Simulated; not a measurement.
# The cost of calculations on C2H6S2

C2H6S2 has 10 atoms, and is taken here with a charge of +1 and with spin multiplicity 2. A run at the PBE0/def2-TZVPD level (220 basis functions) needed 14 s, on 2 threads of an Arm Neoverse V2. Every run below took under a minute.

Neighbour distances include: S–S 2.09 Å, C–S 1.84 Å, C–C 1.52 Å, S–H 1.36 Å. Single point, computed with an electronic-structure code. Settings: def2-TZVPD (220 functions); unrestricted. PBE0 took 14 s on 2 threads of an Arm Neoverse V2. Result: energy −875.55945 hartree.

Another geometry was used too. Neighbour distances include: S–S 2.04 Å, C–S 1.81 Å, C–C 1.51 Å, S–H 1.35 Å. Single point, run with an electronic-structure code. Settings: 6-31G (56 functions); unrestricted. PBE-QIDH (12 frozen orbitals) took 2.7 s on 2 threads of an Arm Neoverse V1. Result: energy −875.00602 hartree.

The PBE0/def2-TZVPD run was launched with `dft run input.yaml --threads 2 --pin off --max-ram 4350MiB --events-out events.jsonl --progress --plain --runs-dir runs`.

Times are wall-clock times, each measured once on a shared host, where other jobs can slow it. The program was a development build of December 2026, and later builds may differ in speed. Unless noted, its times include a search for a lower state from other starts. The results hold for the settings shown, and need not be converged.
